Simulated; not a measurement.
# How long does ωB97X-V take for C8H8O5Ru?

C8H8O5Ru (SMILES [O+]#[C][Ru-5]([C]#[O+])([C]#[O+])([C]#[O+])[O+]1CCCC1) has 22 atoms, and is taken here as neutral and with spin multiplicity 3, which need not be its ground state. A run at the ωB97X-V/def2-TZVP level (491 basis functions) finished in 12 s, on one NVIDIA H100 GPU and 10 threads of an AMD EPYC 7R13 (Zen 3).

Neighbour distances include: Ru–O 2.42 Å, Ru–C 1.88 to 1.94 Å, C–O 1.13 to 1.43 Å, C–C 1.52 to 1.54 Å. Single points with forces, run with an electronic-structure code. Settings: def2-TZVP (491 functions); unrestricted; core potential. Hardware for each run: one NVIDIA H100 GPU and 10 threads of an AMD EPYC 7R13 (Zen 3).
- BLYP: 7.5 s; energy −780.81397 hartree, dipole 3.90 D
- ωB97X-V: 12 s; energy −780.72401 hartree, dipole 3.83 D

No cost ratio is given, because of searches for a lower state.

The ωB97X-V run was launched with `dft run in.yaml --threads 10 --pin off --events-out ev --progress --plain --max-ram 110592MiB --backend cuda --devices 0, --max-vram 75GiB`.

Times are wall-clock times, each measured once on a host shared with other jobs, which makes it rough. The program was a development build of December 2026, and later builds may differ in speed. Unless noted, its times include a search for a lower state from other starts. The results hold for the settings shown, and need not be converged.
